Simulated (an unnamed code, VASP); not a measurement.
# Timings for LuPO4: r²SCAN

The system is a crystal of composition LuPO4. A relaxation of cell and atoms at the r²SCAN+rVV10 level (6 atoms, 6×6×8 k mesh) finished in 66 s in the unnamed code, on 2 threads of an Arm Neoverse V2.

Starting cell: 6 atoms, space group Cmmm, edges of 4.650, 4.650 and 2.888 Å, angles of 90°, 90° and 93.2°, 10.39 Å³ per atom. Relaxation of cell and atoms, run with the unnamed code. Settings: plane waves to 500 eV with PAW; a 6×6×8 k mesh; no spin polarisation. r²SCAN+rVV10 took 66 s on 2 threads of an Arm Neoverse V2. Result: relaxed volume 10.33 Å³/atom, gap 1.65 eV.

The cell is the same as at the start above. Single point with forces and stress, computed with VASP 6.6.1. Settings: plane waves to 600 eV with PAW (Lu, O, P); a 4×4×6 k mesh; no spin polarisation; PBEsol, with 1 MPI rank on an Intel Xeon. Result: gap 0.95 eV, pressure 0.7 GPa, largest force 0.059 eV/Å.

The r²SCAN+rVV10 run was launched with `dft run input.yaml --threads 2 --pin off --max-ram 2211MiB --backend cpu --events-out ev --progress --plain --runs-dir out`.

Each time is the wall time of a single run on a shared host, where other jobs can slow it. The unnamed code was a development build of December 2026, and later builds may differ in speed. Gaps are read on the k mesh, which can miss the band edges. The results hold for the settings shown, and need not be converged.
